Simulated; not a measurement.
# The cost of calculations on Sn6Te12

Sn6Te12 has 18 atoms, and is taken here as neutral and with spin multiplicity 1. A run at the RPA@PBE/def2-SVP level (468 basis functions) took 14 s, on one NVIDIA H100 GPU and 2 threads of an AMD EPYC 7R13 (Zen 3), building on an earlier run. Every run below took under a minute.

Neighbour distances: Te–Te 2.77 to 3.39 Å, Sn–Te 2.82 to 3.44 Å, Sn–Sn 3.11 Å. Single points, run with an electronic-structure code. Settings: def2-SVP (468 functions); no search from other starts; core potential; started from an earlier run. Hardware for each run: one NVIDIA H100 GPU and 2 threads of an AMD EPYC 7R13 (Zen 3).

| Method | Energy (hartree) | Correlation energy (hartree) | HOMO–LUMO gap (eV) | Dipole (D) | Wall time | Notes |
| --- | --- | --- | --- | --- | --- | --- |
| PBE-D4 | −4502.85020 | – | 0.86 | 3.53 | 4.9 s | density fitting; also forces |
| r²SCAN-D4 | −4504.54816 | – | 0.96 | – | 4.5 s | density fitting |
| PBE0-D4 | −4503.03384 | – | 1.84 | – | 4.1 s | density fitting |
| MP2 | −4486.71408 | −2.21644 | – | – | 10 s | 72 frozen orbitals |
| RPA@PBE | −4487.54590 | −3.31308 | – | – | 14 s | 72 frozen orbitals |

No ratio to PBE-D4 is drawn for the higher levels, since the runs differ in settings.

The RPA@PBE run was launched with `dft run in.yaml --threads 2 --pin off --events-out ev --progress --plain --max-ram 31744MiB --backend cuda --devices 0, --max-vram 18GiB`.

Each time is the wall time of a single run on a host shared with other jobs, which makes it rough. Other jobs may have used the GPU too. The program was a development build of December 2026, and later builds may differ in speed. Results belong to these settings; their convergence is not shown here.
